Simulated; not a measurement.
# The cost of calculations on CH2FGaS

CH2FGaS (SMILES FC[S][Ga]) has 6 atoms, and is taken here as neutral and with spin multiplicity 1. A run at the CCSD(T)/def2-TZVP level (159 basis functions) finished in 45 s, on 2 threads of an Arm Neoverse V1. Every run below took under a minute.

Neighbour distances: Ga–S 2.38 Å, C–S 1.82 Å, C–F 1.41 Å, C–H 1.10 Å. Single points, run with an electronic-structure code. Hardware for each run: 2 threads of an Arm Neoverse V1.

| Method | Basis | Energy (hartree) | Correlation energy (hartree) | HOMO–LUMO gap (eV) | Dipole (D) | Wall time | Notes |
| --- | --- | --- | --- | --- | --- | --- | --- |
| PBE0 | def2-TZVPD (195 functions) | −2461.76058 | – | 5.08 | 0.82 | 6.9 s | also forces |
| CCSD(T) | def2-TZVP (159 functions) | −2460.18379 | −0.84000 | – | – | 45 s | 16 frozen orbitals |

No ratio is drawn from the two times, since the runs differ in settings.

Another geometry was used too. Neighbour distances: Ga–S 2.44 Å, C–S 1.80 Å, C–F 1.42 Å, C–H 1.09 Å. Single point, run with an electronic-structure code. Settings: def2-SVP (88 functions); no search from other starts. r²SCAN-D4 took 1.6 s on 2 threads of an Arm Neoverse V1. Result: energy −2461.63995 hartree.

The CCSD(T)/def2-TZVP run was launched with `dft run input.yaml --threads 2 --pin off --max-ram 4350MiB --events-out events.jsonl --progress --plain --runs-dir runs`.

Each time is the wall time of a single run on a shared host, where other jobs can slow it. The times of the program are those of a development build of December 2026. Unless noted, its times include a search for a lower state from other starts. The results hold for the settings shown, and need not be converged.
